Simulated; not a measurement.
# Timings for CH6MgSi: r²SCAN, PBE0 and more

CH6MgSi has 9 atoms, and is taken here as neutral and with spin multiplicity 1. A geometry optimisation at the PBE0-D4/def2-TZVP level (136 basis functions) needed 32 s, on 2 threads of an Arm Neoverse V1. Every run below took under a minute.

Neighbour distances include: Mg–Si 3.07 Å, Si–C 1.87 Å, Mg–C 2.11 Å, Si–H 1.47 to 1.49 Å. Single points, run with an electronic-structure code. Each run used 1 thread of an Intel Xeon at 2.5 GHz (Skylake/Cascade Lake).

| Method | Basis | Energy (hartree) | Wall time | Notes |
| --- | --- | --- | --- | --- |
| r²SCAN-D4 | def2-SVP (80 functions) | −530.97785 | 3.9 s | no search from other starts |
| HF | STO-3G (29 functions) | −523.58584 | 0.45 s |  |

No cost ratio is given, since the runs differ in settings.

Neighbour distances at the start include: Mg–Si 3.07 Å, Si–C 1.87 Å, Mg–C 2.11 Å, Si–H 1.47 to 1.49 Å. Geometry optimisation, run with an electronic-structure code. Settings: def2-TZVP (136 functions). PBE0-D4 took 32 s on 2 threads of an Arm Neoverse V1. Result: energy −531.00169 hartree, dipole 1.36 D.

The PBE0-D4/def2-TZVP run was launched with `dft run in.yaml --threads 2 --pin off --events-out ev --progress --plain --max-ram 4352MiB`.

Each time is the wall time of a single run on a host shared with other jobs, which makes it rough. The program was a development build of December 2026, and later builds may differ in speed. Unless noted, its times include a search for a lower state from other starts. The results hold for the settings shown, and need not be converged.
